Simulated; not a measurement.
Timings for C2H5BrGe: PBE, CCSD(T) and more

C2H5BrGe (SMILES [GeH3][CH]=CBr) has 9 atoms, and is taken here as neutral and with spin multiplicity 1. A run at the CCSD(T)/def2-TZVPP level (228 basis functions) needed 3.1 min, on 4 threads of an Arm Neoverse V2. Every run below took under five minutes.

Neighbour distances include: C–Br 1.89 Å, Ge–C 1.94 Å, C–C 1.32 Å, Ge–H 1.54 Å. Single points, computed with an electronic-structure code. Hardware for each run: 4 threads of an Arm Neoverse V2.

Method     Basis                       Energy (hartree)  Correlation energy (hartree)  HOMO–LUMO gap (eV)  Dipole (D)  Wall time  Notes
PBE-D4     def2-TZVPP (228 functions)  −4729.56638       –                             4.69                1.24        2.4 s      also forces
r²SCAN-D4  def2-TZVPP (228 functions)  −4730.30079       –                             5.09                1.34        4.9 s      also forces
PBE0-D4    def2-TZVPP (228 functions)  −4729.71941       –                             6.75                –           3.2 s
ωB97M-V    def2-TZVPP (228 functions)  −4730.06632       –                             10.97               1.35        12 s       also forces
ωB97X-V    def2-TZVPP (228 functions)  −4729.92365       –                             11.20               –           8.0 s
B2PLYP     def2-TZVPP (228 functions)  −4729.54564       –                             –                   –           6.0 s      20 frozen orbitals
MP2        def2-QZVPP (442 functions)  −4727.98394       −1.46661                      –                   –           24 s       20 frozen orbitals
CCSD(T)    def2-TZVPP (228 functions)  −4727.35238       −0.92989                      –                   –           3.1 min    20 frozen orbitals

At the same numerical settings on the same kind of machine, r²SCAN-D4/def2-TZVPP took about 2.1 times as long as PBE-D4/def2-TZVPP, and ωB97M-V/def2-TZVPP about 5.1 times. No ratio to PBE-D4/def2-TZVPP is drawn for the other higher levels, since the runs differ in settings.

The CCSD(T)/def2-TZVPP run was launched with:
    dft run in.yaml --threads 4 --pin off --events-out ev --progress --plain --max-ram 10444MiB

Times are wall-clock times, each measured once on a host shared with other jobs, which makes it rough. The times of the program are those of a development build of December 2026. Unless noted, its times include a search for a lower state from other starts. The results hold for the settings shown, and need not be converged.
